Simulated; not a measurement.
# W17H2S36: results and run times by method

The system is a supercell of composition W17H2S36 with a charge of −1 per cell. A run at the HSE06 level (55 atoms, 1×1×1 shifted k mesh) took 1.8 min, on one NVIDIA H100 GPU and 2 threads of an AMD EPYC 7R13 (Zen 3), building on an earlier run. Every run below took under five minutes.

Cell: 55 atoms, edges of 9.381, 9.381 and 12.165 Å, angles of 90°, 90° and 120°, 16.86 Å³ per atom. Single points with forces, computed with an electronic-structure code. Settings: a 1×1×1 shifted k mesh; spin-polarised; total moment held. Each one ran with one NVIDIA H100 GPU and 2 threads of an AMD EPYC 7R13 (Zen 3).

| Method | Basis | Gap (eV) | Largest force (eV/Å) | Net moment (μB) | Wall time | Notes |
| --- | --- | --- | --- | --- | --- | --- |
| PBE | PAW (an earlier set), 550 eV | 0.22 | 0.020 | 1.00 | 3.2 s |  |
| r²SCAN | PAW (an earlier set), 500 eV | 0.42 | 0.317 | 1.00 | 9.2 s |  |
| HSE06 | PAW (an earlier set), 420 eV | – | 0.551 | – | 1.8 min | started from an earlier run; also populations, field gradients and analysis of states |

No ratio to PBE is drawn for r²SCAN or HSE06, since the runs differ in settings. At one k point in this cell, the results of HSE06 may be off.

Times are wall-clock times, each measured once on a shared host, where other jobs can slow it. Other jobs may have used the GPU too. The times of the program are those of a development build of December 2026. With spin, its times can include a search for a lower state. Gaps lie between the cell's highest filled and lowest empty level on the k mesh. The 1×1×1 mesh is coarse, and a denser one would cost more. Results belong to these settings; their convergence is not shown here.
